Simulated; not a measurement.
Li13P4N10Cl3: results and run times by method

The system is a periodic cell of composition Li13P4N10Cl3. A run at the r²SCAN level (60 atoms, 4×4×4 k mesh) finished in 5.8 min, on 1 thread of an Arm Neoverse V2. Every run below took under ten minutes.

Cell: 60 atoms, space group Fm-3m, edges of 9.851 Å, angles of 60°, 11.27 Å³ per atom. Single points with forces, stress, populations and field gradients, computed with an electronic-structure code. Settings: a 4×4×4 k mesh; no spin polarisation. Hardware for each run: 1 thread of an Arm Neoverse V2.

Method  Basis        Gap (eV)  Pressure (GPa)  Largest force (eV/Å)  Wall time  Notes
PBE     PAW, 420 eV  3.70      0.4             0.034                 3.4 min
r²SCAN  PAW, 500 eV  4.15      −2.3            0.576                 5.8 min    also fields on a grid

No cost ratio is given, since the runs differ in settings.

The r²SCAN run was launched with:
    dft run input.yaml --threads 1 --pin off --max-ram 3072MiB --backend cpu --events-out ev --progress --plain --runs-dir out

Each time is the wall time of a single run on a host shared with other jobs, which makes it rough. The program was a development build of December 2026, and later builds may differ in speed. Gaps are read on the k mesh, which can miss the band edges. The results hold for the settings shown, and need not be converged.
